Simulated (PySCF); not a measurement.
# The cost of calculations on CH8OSeSi2

CH8OSeSi2 (SMILES CO[SiH2][Se][SiH3]) has 13 atoms, and is taken here as neutral and with spin multiplicity 1. A TDDFT calculation at the PBE0/def2-SVPD level (196 basis functions) took 20 s in PySCF, on 1 thread of an Arm Neoverse V2. Every run below took under a minute.

Neighbour distances include: Si–Se 2.25 to 2.30 Å, Si–O 1.62 Å, C–O 1.39 Å, Si–H 1.46 Å. TDDFT calculations with polarisability, run with PySCF 2.14.0 (with in-house routines). Settings: density fitting. Hardware for each run: 1 thread of an Arm Neoverse V2.
- CAM-B3LYP (def2-SVP, 136 functions; 6 singlets and 5 triplets): 19 s; lowest singlet excitation 5.30 eV, HOMO–LUMO gap 8.74 eV
- PBE0 (def2-SVPD, 196 functions; 6 singlets and 2 triplets): 20 s; lowest singlet excitation 4.86 eV, HOMO–LUMO gap 6.14 eV

No cost ratio is given, since the runs differ in settings.

Each time is the wall time of a single run on a shared host, where other jobs can slow it. Results belong to these settings; their convergence is not shown here.
